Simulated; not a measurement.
# BaMn2P2 at 3 levels of theory: results, times and hardware

The system is a crystal of composition BaMn2P2. A run at the HSE06 level (5 atoms, 8×8×8 k mesh) needed 4.9 min, on 8 threads of an AMD EPYC 7R13 (Zen 3).

Starting cell: 5 atoms, space group I4/mmm, edges of 7.127 Å, angles of 147.1°, 147.1° and 47.2°, 21.29 Å³ per atom. Relaxations of cell and atoms, computed with an electronic-structure code. Settings: plane waves to 420 eV with PAW; spin-polarised.

| Method | k mesh | Relaxed volume (Å³/atom) | Gap (eV) | Net moment (μB) | Wall time | Hardware | Notes |
| --- | --- | --- | --- | --- | --- | --- | --- |
| BLYP | 9×9×9 | 19.69 | none | 2.93 | 4.5 min | 2 threads, Intel Xeon at 2.5 GHz (Skylake/Cascade Lake) |  |
| PBE | 9×9×9 | 18.54 | none | 2.92 | 5.9 min | 2 threads, Intel Xeon at 2.5 GHz (Skylake/Cascade Lake) |  |
| PBE | 14×14×14 | 18.54 | none | 2.89 | 12 min | 4 threads, Intel Xeon at 2.5 GHz (Skylake/Cascade Lake) | also populations |

No ratio to PBE (9×9×9 mesh) is drawn for BLYP or PBE (14×14×14 mesh), because of different hardware or settings or possibly different numbers of steps.

Another cell: 5 atoms, space group I4/mmm, edges of 7.003 Å, angles of 147.3°, 147.3° and 47°, 20.00 Å³ per atom. Single point with forces, stress and populations, run with an electronic-structure code. Settings: plane waves to 420 eV with PAW; an 8×8×8 k mesh; spin-polarised. HSE06 took 4.9 min on 8 threads of an AMD EPYC 7R13 (Zen 3). Result: gap 0.88 eV, pressure 8.9 GPa, largest force 1.484 eV/Å.

The forces show that the atoms are well away from equilibrium.

The HSE06 run was launched with `dft run input.yaml --threads 8 --pin off --max-ram 22528MiB --backend cpu --events-out ev --progress --plain --runs-dir out`.

Each time is the wall time of a single run on a shared host, where other jobs can slow it. The times of the program are those of a development build of December 2026. With spin, its times can include a search for a lower state. Gaps are read on the k mesh, which can miss the band edges. Results belong to these settings; their convergence is not shown here.
